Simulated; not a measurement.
# How long does r²SCAN take for LuSi2?

The system is a crystal of composition LuSi2. A run at the r²SCAN level (6 atoms, 12×12×12 k mesh) finished in 67 s, on 1 thread of an Intel Xeon 6975P-C (Granite Rapids). Every run below took under five minutes.

Cell: 6 atoms, space group I4_1/amd, edges of 8.054 Å, angles of 152.5°, 152.5° and 39.3°, 18.51 Å³ per atom. Single points with forces and stress, computed with an electronic-structure code. Settings: a 12×12×12 k mesh; no spin polarisation. Hardware for each run: 1 thread of an Intel Xeon 6975P-C (Granite Rapids).

| Method | Basis | Gap (eV) | Pressure (GPa) | Largest force (eV/Å) | Wall time | Notes |
| --- | --- | --- | --- | --- | --- | --- |
| PBE | PAW, 420 eV | none | 0.0 | 0.000 | 2.5 min | also bands on a path, DOS, Bader charges, populations and fields on a grid |
| r²SCAN | PAW, 500 eV | none | −1.4 | 0.057 | 67 s |  |

No ratio is drawn from the two times, since the runs differ in settings.

The r²SCAN run was launched with `dft run input.yaml --threads 1 --pin off --max-ram 2560MiB --backend cpu --events-out ev --progress --plain --runs-dir out`.

Each time is the wall time of a single run on a shared host, where other jobs can slow it. The program was a development build of December 2026, and later builds may differ in speed. Results belong to these settings; their convergence is not shown here.
